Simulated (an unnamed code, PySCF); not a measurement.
# Timings for C4H5FSi: r²SCAN, MP2 and more

C4H5FSi (SMILES FC1=C[SiH2]C=C1) has 11 atoms, and is taken here as neutral and with spin multiplicity 1. A run at the MP2/def2-TZVPP level (267 basis functions) took 9.9 s in the unnamed code, on 2 threads of an Intel Xeon at 2.7 GHz.

Neighbour distances include: Si–C 1.87 to 1.89 Å, C–F 1.34 Å, C–C 1.36 to 1.48 Å, Si–H 1.51 Å. Single points, computed with the unnamed code. Hardware for each run: 2 threads of an Intel Xeon at 2.7 GHz.
- MP2 (def2-TZVPP, 267 functions; 10 frozen orbitals): 9.9 s; energy −543.81445 hartree, correlation energy −0.99154 hartree
- CCSD(T) (def2-SVP, 113 functions; 10 frozen orbitals): 14 s; energy −543.29580 hartree, correlation energy −0.87246 hartree

No ratio is drawn from the two times, since the runs differ in settings.

Another geometry was used too. Neighbour distances include: Si–C 1.86 to 1.88 Å, C–F 1.33 Å, C–C 1.34 to 1.48 Å, Si–H 1.49 Å. NMR calculation, run with PySCF 2.14.0 (with in-house routines). Settings: pcSseg-2 (293 functions); density fitting; B3LYP. Result: mean C shielding 33.8 ppm, mean H shielding 25.84 ppm, HOMO–LUMO gap 4.87 eV.

Another geometry was used too. Neighbour distances include: Si–C 1.88 to 1.89 Å, C–F 1.35 Å, C–C 1.33 to 1.45 Å, Si–H 1.46 Å. Single point, run with the unnamed code. Settings: def2-SVP (113 functions); no search from other starts. r²SCAN-D4 took 2.5 s on 2 threads of an Arm Neoverse V2. Result: energy −544.27963 hartree, HOMO–LUMO gap 3.59 eV.

The MP2/def2-TZVPP run was launched with `dft run input.yaml --threads 2 --pin off --max-ram 4350MiB --events-out events.jsonl --progress --plain --runs-dir runs`.

Each time is the wall time of a single run on a shared host, where other jobs can slow it. The unnamed code was a development build of December 2026, and later builds may differ in speed. Unless noted, its times include a search for a lower state from other starts. Results belong to these settings; their convergence is not shown here.
